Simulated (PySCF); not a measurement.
# The cost of calculations on C7H8Se

C7H8Se (SMILES C=CCc1cc[se]c1) has 16 atoms, and is taken here as neutral and with spin multiplicity 1. An NMR calculation at the PBE0/pcSseg-1 level (200 basis functions) finished in 31 s in PySCF, on 1 thread of an Arm Neoverse V2. Every run below took under a minute.

Neighbour distances: C–Se 1.85 Å, C–C 1.32 to 1.50 Å, C–H 1.08 to 1.09 Å. NMR calculations, run with PySCF 2.14.0 (with in-house routines). Settings: density fitting. Each one ran with 1 thread of an Arm Neoverse V2.
- OPBE (6-31G*, 146 functions): 27 s; mean C shielding 86.8 ppm, mean H shielding 26.81 ppm, HOMO–LUMO gap 4.36 eV
- PBE0 (pcSseg-1, 200 functions): 31 s; mean C shielding 61.9 ppm, mean H shielding 26.00 ppm, HOMO–LUMO gap 6.11 eV

No ratio is drawn from the two times, since the runs differ in settings.

Times are wall-clock times, each measured once on a shared host, where other jobs can slow it. Results belong to these settings; their convergence is not shown here.
